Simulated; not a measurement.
# C3H8AsB: results and run times by method

C3H8AsB (SMILES [AsH2]CB1CC1) has 13 atoms, and is taken here as neutral and with spin multiplicity 1. A run at the CCSD(T)/def2-TZVPP level (284 basis functions) took 10 s, on one NVIDIA H100 GPU and 2 threads of an AMD EPYC 7R13 (Zen 3). Every run below took under a minute.

Neighbour distances include: C–As 2.00 Å, C–C 1.55 Å, B–C 1.52 to 1.53 Å, As–H 1.52 Å. Single points, run with an electronic-structure code. Hardware for each run: one NVIDIA H100 GPU and 2 threads of an AMD EPYC 7R13 (Zen 3).

| Method | Basis | Energy (hartree) | Correlation energy (hartree) | HOMO–LUMO gap (eV) | Dipole (D) | Wall time | Notes |
| --- | --- | --- | --- | --- | --- | --- | --- |
| PBE-D4 | def2-TZVPP (284 functions) | −2379.32464 | – | 4.07 | 0.67 | 3.6 s | also forces |
| r²SCAN-D4 | def2-TZVPP (284 functions) | −2379.76464 | – | 4.63 | 0.57 | 3.7 s | also forces |
| PBE0-D4 | def2-TZVPP (284 functions) | −2379.41678 | – | 6.27 | – | 3.7 s |  |
| ωB97M-V | def2-TZVPP (284 functions) | −2379.65246 | – | 10.45 | 0.66 | 9.5 s | also forces |
| ωB97X-V | def2-TZVPP (284 functions) | −2379.61782 | – | 10.81 | – | 4.3 s |  |
| B2PLYP | def2-TZVPP (284 functions) | −2379.34459 | – | – | – | 4.4 s | 13 frozen orbitals |
| MP2 | def2-QZVPP (557 functions) | −2378.39955 | −1.20461 | – | – | 7.5 s | 13 frozen orbitals |
| CCSD(T) | def2-TZVPP (284 functions) | −2378.11149 | −0.96822 | – | – | 10 s | 13 frozen orbitals |

No ratio to PBE-D4/def2-TZVPP is drawn for the higher levels, because of different settings or a GPU on a shared host.

The CCSD(T)/def2-TZVPP run was launched with `dft run in.yaml --threads 2 --pin off --events-out ev --progress --plain --max-ram 22528MiB --backend cuda --devices 0, --max-vram 18GiB`.

Each time is the wall time of a single run on a shared host, where other jobs can slow it. Other jobs may have used the GPU too. The program was a development build of December 2026, and later builds may differ in speed. Unless noted, its times include a search for a lower state from other starts. Results belong to these settings; their convergence is not shown here.
